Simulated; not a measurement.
# What r²SCAN and CCSD(T) cost for C5H5NO2S

C5H5NO2S (SMILES CC(=O)Oc1nccs1) has 14 atoms, and is taken here as neutral and with spin multiplicity 1. A run at the CCSD(T)/def2-SVP level (155 basis functions) took 53 s, on 4 threads of an Arm Neoverse V1. Every run below took under a minute.

Neighbour distances include: C–S 1.74 to 1.76 Å, C–O 1.20 to 1.37 Å, C–N 1.29 to 1.37 Å, C–C 1.37 to 1.50 Å. Single points, run with an electronic-structure code. Hardware for each run: 4 threads of an Arm Neoverse V1.
- MP2 (def2-TZVPP, 360 functions; 13 frozen orbitals): 14 s; energy −795.74008 hartree, correlation energy −1.62419 hartree
- CCSD(T) (def2-SVP, 155 functions; 13 frozen orbitals): 53 s; energy −794.91732 hartree, correlation energy −1.40352 hartree

No cost ratio is given, since the runs differ in settings.

Another geometry was used too. Neighbour distances include: C–S 1.72 to 1.75 Å, C–O 1.20 to 1.35 Å, C–N 1.28 to 1.35 Å, C–C 1.36 to 1.50 Å. Single point, computed with an electronic-structure code. Settings: def2-SVP (155 functions); no search from other starts. r²SCAN-D4 took 2.2 s on 4 threads of an Arm Neoverse V1. Result: energy −796.27649 hartree.

The CCSD(T)/def2-SVP run was launched with `dft run input.yaml --threads 4 --pin off --max-ram 7830MiB --events-out events.jsonl --progress --plain --runs-dir runs`.

Each time is the wall time of a single run on a shared host, where other jobs can slow it. The program was a development build of December 2026, and later builds may differ in speed. Unless noted, its times include a search for a lower state from other starts. Results belong to these settings; their convergence is not shown here.
